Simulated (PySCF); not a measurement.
# The cost of calculations on C3H10OSSi

C3H10OSSi (SMILES CC(C)S(=O)[SiH3]) has 16 atoms, and is taken here as neutral and with spin multiplicity 1. An NMR calculation at the PBE0/pcSseg-1 level (166 basis functions) took 19 s in PySCF, on 1 thread of an Intel Xeon Platinum 8559C (Emerald Rapids). Every run below took under a minute.

Neighbour distances include: Si–S 2.24 Å, S–O 1.49 Å, C–S 1.88 Å, C–C 1.51 Å. NMR calculation, computed with PySCF 2.14.0 (with in-house routines). Settings: pcSseg-1 (166 functions); density fitting; continuum solvent, dimethylsulfoxide. PBE0 took 19 s on 1 thread of an Intel Xeon Platinum 8559C (Emerald Rapids). Result: mean C shielding 157.6 ppm, mean H shielding 29.19 ppm, HOMO–LUMO gap 6.23 eV.

Neighbour distances include: Si–S 2.24 Å, S–O 1.49 Å, C–S 1.88 Å, C–C 1.51 Å. NMR calculation, run with PySCF 2.14.0 (with in-house routines). Settings: pcSseg-1 (166 functions); density fitting; continuum solvent, chloroform. PBE took 16 s on 1 thread of an Arm Neoverse V2. Result: mean C shielding 151.7 ppm, mean H shielding 29.15 ppm, HOMO–LUMO gap 3.96 eV.

Times are wall-clock times, each measured once on a host shared with other jobs, which makes it rough. The results hold for the settings shown, and need not be converged.
